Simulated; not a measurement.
# The cost of calculations on C2H2AlClO

C2H2AlClO has 7 atoms, and is taken here with a charge of +1 and with spin multiplicity 2. A run at the PBE-QIDH/6-31++G** level (110 basis functions) took 10 s, on 2 threads of an Arm Neoverse V2. Every run below took under a minute.

Neighbour distances include: Al–Cl 2.07 Å, Al–O 1.77 Å, Al–C 1.88 to 2.13 Å, C–O 1.37 Å. Single points, computed with an electronic-structure code. Settings: unrestricted. Each run used 2 threads of an Arm Neoverse V2.
- HF (def2-SVP, 88 functions): 0.95 s; energy −852.61172 hartree
- PBE-QIDH (6-31++G**, 110 functions; 13 frozen orbitals; density fitting; also forces): 10 s; energy −854.27753 hartree

No cost ratio is given, since the runs differ in settings.

The PBE-QIDH/6-31++G** run was launched with `dft run in.yaml --threads 2 --pin off --events-out ev --progress --plain --max-ram 4352MiB`.

Times are wall-clock times, each measured once on a host shared with other jobs, which makes it rough. The program was a development build of December 2026, and later builds may differ in speed. Unless noted, its times include a search for a lower state from other starts. Results belong to these settings; their convergence is not shown here.
